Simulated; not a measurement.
SiH3OF3 at 2 levels of theory: results, times and hardware

SiH3OF3 has 8 atoms, and is taken here as neutral and with spin multiplicity 1. A geometry optimisation at the r²SCANh-D4/def2-mTZVP level (112 basis functions) took 27 s, on 4 threads of an Arm Neoverse V1.

Neighbour distances at the start: Si–F 1.57 to 1.58 Å, Si–O 1.65 Å, O–H 0.96 Å, H–H 0.70 Å. No bond of normal length joins SiHOF3 and H2, which come within 2.22 Å. Geometry optimisation, computed with an electronic-structure code. Settings: def2-mTZVP (112 functions). r²SCANh-D4 took 27 s on 4 threads of an Arm Neoverse V1. Result: energy −666.23213 hartree, dipole 2.25 D.

Neighbour distances at the start: Si–F 1.61 to 1.62 Å, Si–O 1.66 Å, O–H 0.97 Å, H–H 0.72 Å. No bond of normal length joins SiHOF3 and H2, which come within 2.22 Å. Geometry optimisation, computed with an electronic-structure code. Settings: def2-SVP (89 functions). PBE took 49 s on 2 threads of an Arm Neoverse V2. Result: energy −665.34453 hartree, dipole 2.10 D.

The r²SCANh-D4/def2-mTZVP run was launched with:
    dft run input.yaml --threads 4 --pin off --max-ram 5120MiB --backend cpu --events-out ev --progress --plain --runs-dir out

Times are wall-clock times, each measured once on a shared host, where other jobs can slow it. The program was a development build of December 2026, and later builds may differ in speed. Unless noted, its times include a search for a lower state from other starts. The results hold for the settings shown, and need not be converged.
